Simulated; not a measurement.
# The cost of calculations on Cd4In4Sb4Te4

The system is an interface cell of composition Cd4In4Sb4Te4. A run at the HSE06 level (16 atoms, 4×3×1 k mesh) finished in 6.7 min, on 8 threads of an Intel Xeon at 2.5 GHz (Skylake/Cascade Lake), building on an earlier run. Every run below took under ten minutes.

Cell: 16 atoms, edges of 4.582, 6.480 and 18.559 Å, angles of 90°. Single points, run with an electronic-structure code. Settings: plane waves to 420 eV with PAW; no spin polarisation. Hardware for each run: 8 threads of an Intel Xeon at 2.5 GHz (Skylake/Cascade Lake).
- PBE (6×4×1 mesh): 19 s; gap 0.01 eV
- HSE06 (4×3×1 mesh; started from an earlier run; also fields on a grid): 6.7 min; gap 0.69 eV

No cost ratio is given, since the runs differ in settings.

The HSE06 run was launched with `dft run input.yaml --threads 8 --pin off --max-ram 23552MiB --backend cpu --events-out ev --progress --plain --runs-dir out`.

Times are wall-clock times, each measured once on a host shared with other jobs, which makes it rough. The program was a development build of December 2026, and later builds may differ in speed. Gaps lie between the cell's highest filled and lowest empty level on the k mesh. Results belong to these settings; their convergence is not shown here.
